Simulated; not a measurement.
# How long does PBE0 take for GaSiH4Cl?

GaSiH4Cl (SMILES [SiH3][GaH][Cl]) has 7 atoms, and is taken here as neutral and with spin multiplicity 3, which need not be its ground state. A run at the PBE0/def2-TZVPD level (179 basis functions) needed 7.8 s, on 2 threads of an Arm Neoverse V2. Every run below took under ten seconds.

Neighbour distances: Ga–Cl 2.19 Å, Ga–Si 2.41 Å, Ga–H 1.56 Å, Si–H 1.49 Å. Single point, run with an electronic-structure code. Settings: def2-TZVPD (179 functions); unrestricted. PBE0 took 7.8 s on 2 threads of an Arm Neoverse V2. Result: energy −2676.34837 hartree.

Another geometry was used too. Neighbour distances: Ga–Cl 2.10 Å, Ga–Si 2.41 Å, Ga–H 1.63 Å, Si–H 1.47 to 1.48 Å. Single point, run with an electronic-structure code. Settings: def2-SVP (88 functions); unrestricted; no search from other starts. r²SCAN-D4 took 3.0 s on 2 threads of an Arm Neoverse V2. Result: energy −2676.30804 hartree.

The PBE0/def2-TZVPD run was launched with `dft run input.yaml --threads 2 --pin off --max-ram 4350MiB --events-out events.jsonl --progress --plain --runs-dir runs`.

Times are wall-clock times, each measured once on a shared host, where other jobs can slow it. The times of the program are those of a development build of December 2026. Unless noted, its times include a search for a lower state from other starts. The results hold for the settings shown, and need not be converged.
